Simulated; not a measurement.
# BSiHOCl: results and run times by method

BSiHOCl (SMILES [BH+]O[Si]Cl) has 5 atoms, and is taken here with a charge of +1 and with spin multiplicity 1. A run at the CCSD(T)/def2-TZVPP level (160 basis functions) needed 15 s, on 1 thread of an Intel Xeon 6975P-C (Granite Rapids). Every run below took under a minute.

Neighbour distances: Si–Cl 2.02 Å, Si–O 1.93 Å, B–O 1.22 Å, B–H 1.18 Å. Single points, computed with an electronic-structure code. Hardware for each run: 1 thread of an Intel Xeon 6975P-C (Granite Rapids).

| Method | Basis | Energy (hartree) | Correlation energy (hartree) | HOMO–LUMO gap (eV) | Wall time | Notes |
| --- | --- | --- | --- | --- | --- | --- |
| PBE0 | def2-TZVPD (175 functions) | −849.82787 | – | 5.52 | 3.6 s | also forces |
| CCSD(T) | def2-TZVPP (160 functions) | −849.09218 | −0.63943 | – | 15 s | 12 frozen orbitals |

No ratio is drawn from the two times, since the runs differ in settings.

Another geometry was used too. Neighbour distances: Si–Cl 1.96 Å, Si–O 1.98 Å, B–O 1.19 Å, B–H 1.15 Å. Single point, computed with an electronic-structure code. Settings: def2-SVP (69 functions); no search from other starts. r²SCAN-D4 took 0.74 s on 1 thread of an Intel Xeon 6975P-C (Granite Rapids). Result: energy −849.72267 hartree, HOMO–LUMO gap 3.96 eV.

The CCSD(T)/def2-TZVPP run was launched with `dft run input.yaml --threads 1 --pin off --max-ram 2610MiB --events-out events.jsonl --progress --plain --runs-dir runs`.

Each time is the wall time of a single run on a shared host, where other jobs can slow it. The times of the program are those of a development build of December 2026. Unless noted, its times include a search for a lower state from other starts. The results hold for the settings shown, and need not be converged.
